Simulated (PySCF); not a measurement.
# C4H10N2OSi2 at 2 levels of theory: results, times and hardware

C4H10N2OSi2 (SMILES CO[SiH]1CC(C#N)[SiH2]N1) has 19 atoms, and is taken here as neutral and with spin multiplicity 1. An NMR calculation at the PBE0/pcSseg-1 level (217 basis functions) finished in 37 s in PySCF, on 1 thread of an Arm Neoverse V2. Every run below took under a minute.

Neighbour distances include: Si–O 1.66 Å, Si–N 1.74 Å, Si–C 1.88 to 1.92 Å, C–O 1.40 Å. NMR calculations, run with PySCF 2.14.0 (with in-house routines). Settings: pcSseg-1 (217 functions); density fitting. Each run used 1 thread of an Arm Neoverse V2.

| Method | Mean C shielding (ppm) | Mean H shielding (ppm) | HOMO–LUMO gap (eV) | Wall time | Notes |
| --- | --- | --- | --- | --- | --- |
| PBE0 | 134.0 | 28.12 | 8.10 | 37 s | continuum solvent, cyclohexane; also field gradients |
| ωB97X-D | 134.7 | 28.38 | 11.80 | 45 s |  |

No ratio is drawn from the two times, since the runs differ in settings.

Times are wall-clock times, each measured once on a host shared with other jobs, which makes it rough. Results belong to these settings; their convergence is not shown here.
